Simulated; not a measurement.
# How long does CCSD(T) take for CH2FInSe?

CH2FInSe has 6 atoms, and is taken here as neutral and with spin multiplicity 1. A run at the CCSD(T)/def2-TZVPP level (188 basis functions) finished in 76 s, on 4 threads of an Arm Neoverse V2. Every run below took under five minutes.

Neighbour distances include: In–Se 3.02 Å, In–C 2.17 Å, C–Se 1.77 Å, C–F 1.31 Å. Single points, computed with an electronic-structure code. Settings: core potential. Hardware for each run: 4 threads of an Arm Neoverse V2.

| Method | Basis | Energy (hartree) | Correlation energy (hartree) | HOMO–LUMO gap (eV) | Dipole (D) | Wall time | Notes |
| --- | --- | --- | --- | --- | --- | --- | --- |
| LDA | def2-TZVPP (188 functions) | −2726.11380 | – | 2.47 | – | 0.90 s |  |
| revPBE-D4 | def2-TZVPP (188 functions) | −2730.66384 | – | 2.53 | – | 1.4 s |  |
| B97M-V | def2-TZVPP (188 functions) | −2730.36963 | – | 2.98 | – | 5.5 s |  |
| r²SCAN-D4 | def2-TZVPP (188 functions) | −2730.83713 | – | 2.83 | 1.25 | 3.6 s | also forces |
| HSE06-D4 | def2-TZVPP (188 functions) | −2730.40944 | – | 3.69 | – | 2.3 s |  |
| PBE0-D4 | def2-TZVPP (188 functions) | −2730.41378 | – | 4.47 | – | 2.0 s |  |
| r²SCAN0-D4 | def2-TZVPP (188 functions) | −2730.77053 | – | 4.68 | – | 3.5 s |  |
| PBE-QIDH | def2-TZVPP (188 functions) | −2729.86492 | – | – | – | 4.1 s | 15 frozen orbitals |
| MP2 | def2-QZVPP (345 functions) | −2729.05558 | −1.48989 | – | – | 12 s | 15 frozen orbitals |
| RPA@PBE | def2-TZVPP (188 functions) | −2728.88541 | −1.44858 | – | – | 3.9 s | 15 frozen orbitals |
| CCSD(T) | def2-TZVPP (188 functions) | −2728.52053 | −1.00948 | – | – | 76 s | 15 frozen orbitals |

At the same numerical settings on the same kind of machine, PBE-QIDH/def2-TZVPP took about 2.8 times as long as revPBE-D4/def2-TZVPP, RPA@PBE/def2-TZVPP about 2.7 times and CCSD(T)/def2-TZVPP about 52 times. No ratio to revPBE-D4/def2-TZVPP is drawn for r²SCAN-D4/def2-TZVPP or MP2/def2-QZVPP, since the runs differ in settings.

Each time is the wall time of a single run on a host shared with other jobs, which makes it rough. The times of the program are those of a development build of December 2026. Unless noted, its times include a search for a lower state from other starts. The results hold for the settings shown, and need not be converged.
